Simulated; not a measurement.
# The cost of calculations on C2H2NSi

C2H2NSi has 6 atoms, and is taken here with a charge of +1 and with spin multiplicity 1. A run at the CCSD(T)/def2-TZVPP level (163 basis functions) finished in 9.5 s, on 2 threads of an Arm Neoverse V2. Every run below took under ten seconds.

Neighbour distances include: Si–N 1.90 Å, Si–C 1.97 to 2.10 Å, C–N 1.21 Å, C–C 1.39 Å. Single points, run with an electronic-structure code. Settings: def2-TZVPP (163 functions). Each run used 2 threads of an Arm Neoverse V2.
- PBE-D4: 1.5 s; energy −421.05762 hartree
- r²SCAN-D4: 3.1 s; energy −421.25346 hartree
- B3LYP-D4: 2.2 s; energy −421.38336 hartree
- PBE0-D4: 2.2 s; energy −421.08109 hartree, HOMO–LUMO gap 5.76 eV
- ωB97M-V: 7.0 s; energy −421.30332 hartree
- CCSD(T) (8 frozen orbitals): 9.5 s; energy −420.63548 hartree, correlation energy −0.63201 hartree

On like hardware and at like settings, r²SCAN-D4 took about 2.0 times as long as PBE-D4, ωB97M-V about 4.7 times and CCSD(T) about 6.3 times.

The CCSD(T) run was launched with `dft run in.yaml --threads 2 --pin off --events-out ev --progress --plain --max-ram 4352MiB`.

Each time is the wall time of a single run on a shared host, where other jobs can slow it. The program was a development build of December 2026, and later builds may differ in speed. Unless noted, its times include a search for a lower state from other starts. Results belong to these settings; their convergence is not shown here.
